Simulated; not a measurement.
# How long does r²SCAN take for FeAu?

The system is a crystal of composition FeAu. A run at the r²SCAN level (2 atoms, 9×9×7 k mesh) finished in 17 s, on 1 thread of an Arm Neoverse V2, building on an earlier run.

Starting cell: 2 atoms, space group P4/mmm, edges of 2.687, 2.687 and 3.718 Å, angles of 90°, 13.42 Å³ per atom. Relaxation of cell and atoms, computed with an electronic-structure code. Further output: populations. Settings: plane waves to 420 eV with PAW; an 8×8×6 k mesh; spin-polarised. PBEsol took 16 s on 1 thread of an Intel Xeon 6975P-C (Granite Rapids). Result: relaxed volume 14.41 Å³/atom, no gap, net moment 2.83 μB.

Another cell: 2 atoms, space group P4/mmm, edges of 2.873, 2.873 and 3.729 Å, angles of 90°, 15.39 Å³ per atom. Single point with forces, stress, bands on a path, DOS, Bader charges, populations and fields on a grid, run with an electronic-structure code. Settings: plane waves to 500 eV with PAW; a 9×9×7 k mesh; no spin polarisation; started from an earlier run. r²SCAN took 17 s on 1 thread of an Arm Neoverse V2. Result: no gap, pressure −17.6 GPa.

The r²SCAN run was launched with `dft run input.yaml --threads 1 --pin off --max-ram 2560MiB --backend cpu --events-out ev --progress --plain --runs-dir out`.

Each time is the wall time of a single run on a host shared with other jobs, which makes it rough. The times of the program are those of a development build of December 2026. With spin, its times can include a search for a lower state. The results hold for the settings shown, and need not be converged.
